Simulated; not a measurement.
# The cost of calculations on C3H10AlN

C3H10AlN (SMILES [CH3][Al]([CH3])[CH2]N) has 15 atoms, and is taken here as neutral and with spin multiplicity 1. A run at the r²SCAN-D4/def2-SVP level (124 basis functions) needed 3.9 s, on 2 threads of an Intel Xeon at 2.5 GHz (Skylake/Cascade Lake). Every run below took under ten seconds.

Neighbour distances: Al–C 1.99 to 2.03 Å, C–N 1.48 Å, N–H 1.02 Å, C–H 1.10 Å. Single points, run with an electronic-structure code. Hardware for each run: 2 threads of an Intel Xeon at 2.5 GHz (Skylake/Cascade Lake).
- r²SCAN-D4 (def2-SVP, 124 functions; no search from other starts): 3.9 s; energy −417.16677 hartree, HOMO–LUMO gap 3.30 eV
- HF (STO-3G, 39 functions): 0.49 s; energy −410.82009 hartree

No cost ratio is given, since the runs differ in settings.

The r²SCAN-D4/def2-SVP run was launched with `dft run input.yaml --threads 2 --pin off --max-ram 5220MiB --events-out events.jsonl --progress --plain --runs-dir runs`.

Each time is the wall time of a single run on a shared host, where other jobs can slow it. The times of the program are those of a development build of December 2026. Unless noted, its times include a search for a lower state from other starts. Results belong to these settings; their convergence is not shown here.
